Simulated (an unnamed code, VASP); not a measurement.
# Cs2GeBr4 at 2 levels of theory: results, times and hardware

The system is a crystal of composition Cs2GeBr4. A relaxation of cell and atoms at the r²SCAN+rVV10 level (7 atoms, 4×4×4 k mesh) needed 2.0 h in VASP, with 4 MPI ranks on an Intel Xeon Platinum 8488C (Sapphire Rapids).

Starting cell: 7 atoms, space group Pmm2, edges of 7.289, 5.723 and 7.125 Å, angles of 90°, 42.46 Å³ per atom. Relaxation of cell and atoms, run with VASP 6.6.1. Settings: plane waves to 550 eV with PAW (Br, Cs_sv, Ge_d); a 4×4×4 k mesh; no spin polarisation. r²SCAN+rVV10 took 2.0 h with 4 MPI ranks on an Intel Xeon Platinum 8488C (Sapphire Rapids). Result: relaxed volume 43.08 Å³/atom, gap 2.23 eV.

The time of r²SCAN+rVV10 includes a first relaxation with PBE, which took 20 min.

Starting cell: 7 atoms, space group Pm, edges of 7.517, 4.464 and 8.059 Å, angles of 90°, 90.3° and 90°, 38.63 Å³ per atom. Relaxation of cell and atoms, computed with the unnamed code. Settings: plane waves to 420 eV with PAW; a 4×6×4 k mesh; no spin polarisation; PBEsol. Result: relaxed volume 42.46 Å³/atom, gap 1.86 eV.

Each step of the r²SCAN+rVV10 run was launched with `mpirun -np 4 vasp_std > vasp.out`.

Each time is the wall time of a single run on a shared host, where other jobs can slow it. Gaps are read on the k mesh, which can miss the band edges. Results belong to these settings; their convergence is not shown here.
